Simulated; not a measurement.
# How long does ωB97 take for CH5NSSi?

CH5NSSi (SMILES S[SiH]1CN1) has 9 atoms, and is taken here as neutral and with spin multiplicity 3, which need not be its ground state. A run at the ωB97/def2-mTZVPP level (122 basis functions) took 26 s, on 2 threads of an Intel Xeon Platinum 8259CL (Cascade Lake).

Neighbour distances include: Si–S 2.12 Å, Si–N 1.70 Å, Si–C 1.83 Å, C–N 1.50 Å. Single point, run with an electronic-structure code. Settings: 6-31++G** (110 functions); unrestricted. LC-ωPBE took 14 s on 2 threads of an Intel Xeon Platinum 8259CL (Cascade Lake). Result: energy −783.04462 hartree.

Another geometry was used too. Neighbour distances include: Si–S 2.04 Å, Si–N 1.58 Å, Si–C 1.62 Å, C–N 1.07 Å. No bond of normal length joins CH4NSSi and H, which come within 1.41 Å. The geometry need not be a minimum. Single point with forces, run with an electronic-structure code. Settings: def2-mTZVPP (122 functions); unrestricted. ωB97 took 26 s on 2 threads of an Intel Xeon Platinum 8259CL (Cascade Lake). Result: energy −783.12789 hartree, dipole 3.10 D.

The ωB97/def2-mTZVPP run was launched with `dft run in.yaml --threads 2 --pin off --events-out ev --progress --plain --max-ram 4352MiB`.

Each time is the wall time of a single run on a shared host, where other jobs can slow it. The times of the program are those of a development build of December 2026. Unless noted, its times include a search for a lower state from other starts. Results belong to these settings; their convergence is not shown here.
